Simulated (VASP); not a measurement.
# The cost of calculations on LiAlCl4

The system is a crystal of composition LiAlCl4. A run at the HSE06 level (6 atoms, 4×4×4 k mesh) took 1.9 h in VASP, with 1 MPI rank on an Intel Xeon (Emerald Rapids).

Cell: 6 atoms, space group F-43m, edges of 7.435 Å, angles of 60°, 48.44 Å³ per atom. Single points with forces and stress, computed with VASP 6.6.1. Settings: a 4×4×4 k mesh; no spin polarisation.

| Method | Basis | Gap (eV) | Pressure (GPa) | Largest force (eV/Å) | Wall time | Hardware |
| --- | --- | --- | --- | --- | --- | --- |
| PBE | PAW (Al, Cl, Li_sv), 750 eV | 5.41 | 0.0 | 0.020 | 2.5 min | 1 MPI rank, Intel Xeon |
| r²SCAN | PAW (Al, Cl, Li_sv), 830 eV | 6.31 | −0.5 | 0.188 | 9.5 min | 1 MPI rank, Intel Xeon |
| HSE06 | PAW (Al, Cl, Li_sv), 650 eV | 6.84 | −0.4 | 0.229 | 1.9 h | 1 MPI rank, Intel Xeon (Emerald Rapids) |

No ratio to PBE is drawn for r²SCAN or HSE06, since the runs differ in hardware or settings. The times of r²SCAN and HSE06 include a first step with PBE, which took 2.5 min and 91 s.

Each step of the HSE06 run was launched with `mpirun -np 1 vasp_std > vasp.out`.

Times are wall-clock times, each measured once on a shared host, where other jobs can slow it. Gaps are read on the k mesh, which can miss the band edges. The results hold for the settings shown, and need not be converged.
